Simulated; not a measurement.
# Timings for CAlBCl: r²SCAN, CCSD(T) and more

CAlBCl (SMILES B#[C][Al][Cl]) has 4 atoms, and is taken here as neutral and with spin multiplicity 2. A run at the CCSD(T)/def2-SVP level (64 basis functions) needed 6.3 s, on 1 thread of an Arm Neoverse V1. Every run below took under a minute.

Neighbour distances: Al–Cl 2.07 Å, Al–C 1.75 Å, B–C 1.37 Å. Single points, run with an electronic-structure code. Settings: unrestricted. Hardware for each run: 1 thread of an Arm Neoverse V1.
- MP2 (def2-TZVPP, 146 functions; 12 frozen orbitals): 17 s; energy −764.37284 hartree, correlation energy −0.46009 hartree
- CCSD(T) (def2-SVP, 64 functions; 12 frozen orbitals): 6.3 s; energy −764.00086 hartree, correlation energy −0.40063 hartree

No cost ratio is given, since the runs differ in settings. ⟨S²⟩ of the unrestricted determinant reaches 0.91, against 0.75 for a pure spin state.

Another geometry was used too. Neighbour distances: Al–Cl 2.05 Å, Al–C 1.87 Å, B–C 1.33 Å. Single point, computed with an electronic-structure code. Settings: def2-SVP (64 functions); unrestricted; no search from other starts. r²SCAN-D4 took 3.3 s on 1 thread of an Arm Neoverse V1. Result: energy −765.10102 hartree.

The CCSD(T)/def2-SVP run was launched with `dft run input.yaml --threads 1 --pin off --max-ram 2610MiB --events-out events.jsonl --progress --plain --runs-dir runs`.

Each time is the wall time of a single run on a host shared with other jobs, which makes it rough. The times of the program are those of a development build of December 2026. Unless noted, its times include a search for a lower state from other starts. Results belong to these settings; their convergence is not shown here.
